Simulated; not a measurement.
# Timings for Mo3Se6: PBE and r²SCAN

Mo3Se6 has 9 atoms, and is taken here with a charge of −1 and with spin multiplicity 2. A run at the r²SCAN-D4/def2-SVP level (285 basis functions) took 80 s, on 4 threads of an Arm Neoverse V1, building on an earlier run. Every run below took under five minutes.

Neighbour distances: Mo–Mo 2.63 Å, Mo–Se 2.22 to 2.43 Å. Single points, run with an electronic-structure code. Settings: def2-SVP (285 functions); unrestricted; no search from other starts; core potential. Each run used 4 threads of an Arm Neoverse V1.
- PBE-D4: 34 s; energy −14610.71009 hartree
- r²SCAN-D4 (started from an earlier run): 80 s; energy −14612.82091 hartree

No ratio is drawn from the two times, since the runs differ in settings.

The r²SCAN-D4 run was launched with `dft run in.yaml --threads 4 --pin off --events-out ev --progress --plain --max-ram 6963MiB`.

Times are wall-clock times, each measured once on a host shared with other jobs, which makes it rough. The times of the program are those of a development build of December 2026. The results hold for the settings shown, and need not be converged.
